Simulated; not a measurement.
# MnCuTlSe2: results and run times by method

The system is a crystal of composition MnCuTlSe2. A run at the r²SCAN level (5 atoms, 8×8×8 k mesh) finished in 2.1 min, on 2 threads of an Intel Xeon Platinum 8375C (Ice Lake). Every run below took under five minutes.

Cell: 5 atoms, space group I-4m2, edges of 4.025, 4.025 and 7.703 Å, angles of 105.1°, 105.1° and 90°, 23.19 Å³ per atom. Single points with forces, stress, Bader charges, populations and fields on a grid, run with an electronic-structure code. Settings: plane waves to 500 eV with PAW; an 8×8×8 k mesh; spin-polarised. Hardware for each run: 2 threads of an Intel Xeon Platinum 8375C (Ice Lake).

| Method | Gap (eV) | Pressure (GPa) | Largest force (eV/Å) | Net moment (μB) | Wall time |
| --- | --- | --- | --- | --- | --- |
| PBE | 0.06 | 0.4 | 0.069 | 5.00 | 88 s |
| r²SCAN | 0.61 | −0.2 | 0.125 | 5.00 | 2.1 min |

No cost ratio is given, since the runs differ in settings. The gap is 0.55 eV wider with r²SCAN than with PBE.

The r²SCAN run was launched with `dft run input.yaml --threads 2 --pin off --max-ram 4096MiB --backend cpu --events-out ev --progress --plain --runs-dir out`.

Each time is the wall time of a single run on a shared host, where other jobs can slow it. The program was a development build of December 2026, and later builds may differ in speed. With spin, its times can include a search for a lower state. Gaps are read on the k mesh, which can miss the band edges. The results hold for the settings shown, and need not be converged.
